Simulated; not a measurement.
# Timings for Cu12: PBE, HSE06 and more

The system is a slab of composition Cu12. A run at the HSE06 level (12 atoms, 4×4×1 k mesh) took 86 s, on 8 threads of an Arm Neoverse V2. Every run below took under five minutes.

Cell: 12 atoms, edges of 2.556, 2.556 and 38.957 Å, angles of 90°, 90° and 120°. Single points with analysis of states, computed with an electronic-structure code. Settings: a 16×16×1 k mesh; no spin polarisation. Each run used 8 threads of an Arm Neoverse V2.

| Method | Basis | Gap (eV) | Wall time | Notes |
| --- | --- | --- | --- | --- |
| LDA | PAW, 420 eV | none | 31 s | also fields on a grid |
| PBE | PAW, 420 eV | none | 24 s |  |
| r²SCAN | PAW, 500 eV | none | 48 s |  |

No ratio to PBE is drawn for r²SCAN, since the runs differ in settings.

Another structure of this composition: 12 atoms, edges of 5.112, 5.112 and 20.174 Å, angles of 90°, 90° and 60°. Single point with forces, computed with an electronic-structure code. Settings: plane waves to 420 eV with PAW; a 4×4×1 k mesh; no spin polarisation. HSE06 took 86 s on 8 threads of an Arm Neoverse V2. Result: no gap, largest force 0.149 eV/Å.

The HSE06 run was launched with `dft run input.yaml --threads 8 --pin off --max-ram 20480MiB --backend cpu --events-out ev --progress --plain --runs-dir out`.

Each time is the wall time of a single run on a host shared with other jobs, which makes it rough. The program was a development build of December 2026, and later builds may differ in speed. The results hold for the settings shown, and need not be converged.
